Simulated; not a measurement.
ZnF2 at 11 levels of theory: results, times and hardware

ZnF2 has 3 atoms, and is taken here with a charge of +1 and with spin multiplicity 2. A run at the CCSD(T)/def2-TZVPP level (126 basis functions) took 21 s, on 2 threads of an Arm Neoverse V2, building on an earlier run. Every run below took under a minute.

Neighbour distances: Zn–F 1.78 Å. Single points, computed with an electronic-structure code. Settings: unrestricted; no search from other starts. Each run used 2 threads of an Arm Neoverse V2.

Method      Basis                       Energy (hartree)  Correlation energy (hartree)  Wall time  Notes
BLYP-D4     def2-TZVP (110 functions)   −1978.84842       –                             7.0 s      started from an earlier run
PBE-D4      def2-TZVP (110 functions)   −1978.31273       –                             7.0 s      started from an earlier run
r²SCAN-D4   def2-TZVP (110 functions)   −1978.66294       –                             39 s       started from an earlier run
HF          6-31G (45 functions)        −1975.96069       –                             0.60 s
B3LYP-D4    def2-TZVP (110 functions)   −1978.79579       –                             13 s       started from an earlier run
BHLYP-D4    def2-TZVP (110 functions)   −1978.61264       –                             15 s       started from an earlier run
r²SCAN0-D4  def2-TZVP (110 functions)   −1978.57579       –                             10 s       started from an earlier run
B2PLYP      def2-TZVP (110 functions)   −1978.31474       –                             18 s       11 frozen orbitals; started from an earlier run
MP2         def2-TZVP (110 functions)   −1977.23020       −0.84649                      2.9 s      11 frozen orbitals; started from an earlier run
RPA@PBE     def2-TZVP (110 functions)   −1977.57353       −1.32495                      10 s       11 frozen orbitals; started from an earlier run
CCSD(T)     def2-TZVPP (126 functions)  −1977.30339       −0.91809                      21 s       11 frozen orbitals; started from an earlier run

No ratio to PBE-D4/def2-TZVP is drawn for the higher levels, because of different settings or a start from an earlier run.

The CCSD(T)/def2-TZVPP run was launched with:
    dft run in.yaml --threads 2 --pin off --events-out ev --progress --plain --max-ram 4352MiB

Each time is the wall time of a single run on a shared host, where other jobs can slow it. The times of the program are those of a development build of December 2026. The results hold for the settings shown, and need not be converged.
